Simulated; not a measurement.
# The cost of calculations on AlSnSiNH6

AlSnSiNH6 has 10 atoms, and is taken here as neutral and with spin multiplicity 1. A run at the r²SCAN-D4/def2-SVP level (106 basis functions) finished in 1.3 s, on 2 threads of an Intel Xeon 6975P-C (Granite Rapids).

Neighbour distances include: Al–Sn 2.79 Å, Sn–N 2.43 Å, Al–Si 2.66 Å, Si–N 1.74 Å. Single points, run with an electronic-structure code. Each one ran with 2 threads of an Intel Xeon 6975P-C (Granite Rapids).

| Method | Basis | Energy (hartree) | HOMO–LUMO gap (eV) | Wall time | Notes |
| --- | --- | --- | --- | --- | --- |
| r²SCAN-D4 | def2-SVP (106 functions) | −804.30371 | 2.28 | 1.3 s | no search from other starts; core potential |
| HF | STO-3G (56 functions) | −6545.01026 | – | 0.40 s |  |

No ratio is drawn from the two times, since the runs differ in settings.

The r²SCAN-D4/def2-SVP run was launched with `dft run input.yaml --threads 2 --pin off --max-ram 4350MiB --events-out events.jsonl --progress --plain --runs-dir runs`.

Each time is the wall time of a single run on a shared host, where other jobs can slow it. The times of the program are those of a development build of December 2026. Unless noted, its times include a search for a lower state from other starts. Results belong to these settings; their convergence is not shown here.
